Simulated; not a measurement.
# Be3Co at 2 levels of theory: results, times and hardware

The system is a crystal of composition Be3Co. A relaxation of cell and atoms at the r²SCAN level (4 atoms, 14×14×14 k mesh) took 2.4 min, on 1 thread of an Arm Neoverse V1. Every run below took under five minutes.

Starting cell: 4 atoms, space group Pm-3m, edges of 3.210 Å, angles of 90°, 8.27 Å³ per atom. Relaxations of cell and atoms, computed with an electronic-structure code. Settings: a 14×14×14 k mesh.
- PBE (plane waves to 420 eV with PAW; no spin polarisation): 15 s on 1 thread of an Arm Neoverse V2; relaxed volume 8.34 Å³/atom, no gap
- r²SCAN (plane waves to 500 eV with PAW; spin-polarised; also populations and fields on a grid): 2.4 min on 1 thread of an Arm Neoverse V1; relaxed volume 8.49 Å³/atom, no gap, net moment 1.41 μB

No cost ratio is given, since the runs differ in hardware and settings.

The r²SCAN run was launched with `dft run input.yaml --threads 1 --pin off --max-ram 3072MiB --backend cpu --events-out ev --progress --plain --runs-dir out`.

Times are wall-clock times, each measured once on a shared host, where other jobs can slow it. The program was a development build of December 2026, and later builds may differ in speed. With spin, its times can include a search for a lower state. Some runs may not have reached the lowest state. The results hold for the settings shown, and need not be converged.
